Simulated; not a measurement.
# Timings for C2H4NOSi: BHLYP and BCCD(T)

C2H4NOSi has 9 atoms, and is taken here with a charge of +1 and with spin multiplicity 1. A run at the BCCD(T)/aug-cc-pVDZ level (155 basis functions) finished in 4.5 s, on one NVIDIA H100 GPU and 2 threads of an AMD EPYC 7R13 (Zen 3). Every run below took under ten seconds.

Neighbour distances include: Si–O 1.63 Å, Si–C 1.85 Å, C–O 1.42 Å, C–N 1.15 Å. Single points, run with an electronic-structure code.

| Method | Basis | Energy (hartree) | Correlation energy (hartree) | Wall time | Hardware | Notes |
| --- | --- | --- | --- | --- | --- | --- |
| BHLYP-D4 | cc-pVTZ-DK (210 functions) | −498.42888 | – | 4.4 s | 2 threads, AMD EPYC 7R13 (Zen 3) | also forces |
| BCCD(T) | aug-cc-pVDZ (155 functions) | −496.78290 | −0.78075 | 4.5 s | 1 × NVIDIA H100 + 2 threads, AMD EPYC 7R13 (Zen 3) | 9 frozen orbitals |

No ratio is drawn from the two times, since the runs differ in hardware and settings.

The BCCD(T)/aug-cc-pVDZ run was launched with `dft run in.yaml --threads 2 --pin off --events-out ev --progress --plain --max-ram 20480MiB --backend cuda --devices 0, --max-vram 18GiB`.

Each time is the wall time of a single run on a shared host, where other jobs can slow it. Other jobs may have used the GPU too. The program was a development build of December 2026, and later builds may differ in speed. Unless noted, its times include a search for a lower state from other starts. Results belong to these settings; their convergence is not shown here.
